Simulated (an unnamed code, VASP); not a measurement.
# How long does r²SCAN take for Sn5O10?

The system is a slab of composition Sn5O10. A relaxation of the atoms at the r²SCAN level (15 atoms, 8×6×1 k mesh) needed 5.1 min in the unnamed code, on 2 threads of an Intel Xeon 6975P-C (Granite Rapids).

Starting cell: 15 atoms, edges of 3.201, 4.760 and 26.368 Å, angles of 90°. Relaxation of the atoms, computed with the unnamed code. Further output: fields on a grid. Settings: plane waves to 500 eV with PAW; an 8×6×1 k mesh; no spin polarisation. r²SCAN took 5.1 min on 2 threads of an Intel Xeon 6975P-C (Granite Rapids). Result: gap 2.13 eV.

Another structure of this composition: 15 atoms, edges of 3.241, 4.867 and 31.569 Å, angles of 90°. Single point with forces, stress and fields on a grid, computed with VASP 6.6.1. Settings: plane waves to 520 eV with PAW (O, Sn_d); an 8×5×1 k mesh; no spin polarisation; PBEsol. Result: gap 1.19 eV, largest force 2.407 eV/Å.

The forces show that the atoms are well away from equilibrium.

The r²SCAN run was launched with `dft run input.yaml --threads 2 --pin off --max-ram 5120MiB --backend cpu --events-out ev --progress --plain --runs-dir out`.

Each time is the wall time of a single run on a shared host, where other jobs can slow it. The times of the unnamed code are those of a development build of December 2026. Gaps lie between the cell's highest filled and lowest empty level on the k mesh. The results hold for the settings shown, and need not be converged.
